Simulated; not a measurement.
# Al2SiH5F at 2 levels of theory: results, times and hardware

Al2SiH5F (SMILES [F][AlH][SiH2][AlH2]) has 9 atoms, and is taken here as neutral and with spin multiplicity 1. A run at the r²SCAN-D4/def2-SVP level (93 basis functions) finished in 4.8 s, on 1 thread of an Intel Xeon at 2.5 GHz (Skylake/Cascade Lake). Every run below took under ten seconds.

Neighbour distances: Al–Si 2.43 to 2.44 Å, Al–F 1.65 Å, Si–H 1.50 to 1.51 Å, Al–H 1.56 to 1.57 Å. Single points, computed with an electronic-structure code. Each run used 1 thread of an Intel Xeon at 2.5 GHz (Skylake/Cascade Lake).
- r²SCAN-D4 (def2-SVP, 93 functions; no search from other starts): 4.8 s; energy −876.78643 hartree
- HF (STO-3G, 37 functions): 0.45 s; energy −864.59813 hartree

No ratio is drawn from the two times, since the runs differ in settings.

The r²SCAN-D4/def2-SVP run was launched with `dft run input.yaml --threads 1 --pin off --max-ram 2610MiB --events-out events.jsonl --progress --plain --runs-dir runs`.

Each time is the wall time of a single run on a host shared with other jobs, which makes it rough. The times of the program are those of a development build of December 2026. Unless noted, its times include a search for a lower state from other starts. Results belong to these settings; their convergence is not shown here.
